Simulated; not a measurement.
# Timings for C2H8AlBO: PBE, CCSD(T) and more

C2H8AlBO has 13 atoms, and is taken here as neutral and with spin multiplicity 1. A run at the CCSD(T)/def2-TZVPP level (278 basis functions) took 2.6 min, on 4 threads of an Arm Neoverse V2.

Neighbour distances include: Al–O 1.93 Å, Al–C 2.09 Å, Al–B 2.50 Å, C–O 1.50 Å. Single points, run with an electronic-structure code. Each one ran with 4 threads of an Arm Neoverse V2.

| Method | Basis | Energy (hartree) | Correlation energy (hartree) | HOMO–LUMO gap (eV) | Dipole (D) | Wall time | Notes |
| --- | --- | --- | --- | --- | --- | --- | --- |
| PBE-D4 | def2-TZVPP (278 functions) | −423.21807 | – | 4.48 | 1.93 | 2.6 s | also forces |
| r²SCAN-D4 | def2-TZVPP (278 functions) | −423.45808 | – | 4.96 | 1.92 | 4.9 s | also forces |
| B3LYP-D4 | def2-TZVPP (278 functions) | −423.63867 | – | 5.95 | 1.78 | 4.7 s | also forces |
| PBE0-D4 | def2-TZVPP (278 functions) | −423.26194 | – | 6.38 | – | 2.7 s |  |
| ωB97X-V | def2-TZVPP (278 functions) | −423.49466 | – | 10.57 | – | 7.5 s |  |
| B2PLYP | def2-TZVPP (278 functions) | −423.31413 | – | – | – | 5.5 s | 9 frozen orbitals |
| MP2 | def2-QZVPP (538 functions) | −422.76408 | −0.84115 | – | – | 23 s | 9 frozen orbitals |
| CCSD(T) | def2-TZVPP (278 functions) | −422.77514 | −0.86804 | – | – | 2.6 min | 9 frozen orbitals |

With matching settings and hardware, r²SCAN-D4/def2-TZVPP took about 1.9 times as long as PBE-D4/def2-TZVPP, and B3LYP-D4/def2-TZVPP about 1.8 times. No ratio to PBE-D4/def2-TZVPP is drawn for the other higher levels, since the runs differ in settings.

The CCSD(T)/def2-TZVPP run was launched with `dft run in.yaml --threads 4 --pin off --events-out ev --progress --plain --max-ram 10444MiB`.

Times are wall-clock times, each measured once on a shared host, where other jobs can slow it. The times of the program are those of a development build of December 2026. Unless noted, its times include a search for a lower state from other starts. The results hold for the settings shown, and need not be converged.
